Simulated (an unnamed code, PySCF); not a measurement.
Timings for C3H12O4Si2: PBE, PBE0 and more

C3H12O4Si2 has 21 atoms, and is taken here as neutral and with spin multiplicity 1.

Neighbour distances: Si–O 1.64 to 1.67 Å, C–O 1.40 Å, Si–H 1.49 Å, C–H 1.10 Å. Single points, run with the unnamed code. Settings: def2-TZVPP. Each run used one NVIDIA H100 GPU and 4 threads of an AMD EPYC 7R13 (Zen 3).

Method     Energy (hartree)  Dipole (D)  Wall time  Notes
PBE-D4     −1001.05103       0.89        3.4 s      also forces
r²SCAN-D4  −1001.56765       0.92        3.0 s      also forces
B3LYP-D4   −1001.91853       0.90        8.5 s      also forces
PBE0-D4    −1001.13143       0.89        6.3 s      also forces
ωB97M-V    −1001.64044       0.92        4.3 s      also forces
PBE-QIDH   −1000.90025       –           4.7 s
MP2        −1000.04661       –           3.7 s
CCSD(T)    −1000.17792       –           32 s

No ratio to PBE-D4 is drawn for the higher levels, because of different settings or a GPU on a shared host.

Another geometry was used too. Neighbour distances: Si–O 1.64 to 1.65 Å, C–O 1.40 Å, Si–H 1.49 to 1.50 Å, C–H 1.10 to 1.11 Å. NMR calculations, computed with PySCF 2.14.0 (with in-house routines). Settings: pcSseg-1 (227 functions); density fitting. Each one ran with 2 threads of an Intel Xeon Platinum 8375C (Ice Lake).

Method  Mean C shielding (ppm)  Mean H shielding (ppm)  HOMO–LUMO gap (eV)  Notes
KT2     129.9                   27.10                   5.82
PBE0    132.5                   27.31                   8.38                also field gradients and fields on a grid

Each time is the wall time of a single run on a shared host, where other jobs can slow it. Other jobs may have used the GPU too. The times of the unnamed code are those of a development build of December 2026. Unless noted, its times include a search for a lower state from other starts. Results belong to these settings; their convergence is not shown here.
